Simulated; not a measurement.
What HF and r²SCAN cost for C6H7OP

C6H7OP (SMILES c1cpc(C2CC2)o1) has 15 atoms, and is taken here as neutral and with spin multiplicity 1. A run at the r²SCAN-D4/def2-SVP level (151 basis functions) finished in 2.2 s, on 4 threads of an Arm Neoverse V1. Every run below took under ten seconds.

Neighbour distances: C–P 1.72 to 1.77 Å, C–O 1.34 Å, C–C 1.35 to 1.51 Å, C–H 1.07 to 1.08 Å. Single points, run with an electronic-structure code. Hardware for each run: 4 threads of an Arm Neoverse V1.

Method     Basis                     Energy (hartree)  Wall time  Notes
r²SCAN-D4  def2-SVP (151 functions)  −648.84525        2.2 s      no search from other starts
HF         STO-3G (51 functions)     −639.21094        0.22 s

No ratio is drawn from the two times, since the runs differ in settings.

The r²SCAN-D4/def2-SVP run was launched with:
    dft run input.yaml --threads 4 --pin off --max-ram 7830MiB --events-out events.jsonl --progress --plain --runs-dir runs

Each time is the wall time of a single run on a shared host, where other jobs can slow it. The program was a development build of December 2026, and later builds may differ in speed. Unless noted, its times include a search for a lower state from other starts. Results belong to these settings; their convergence is not shown here.
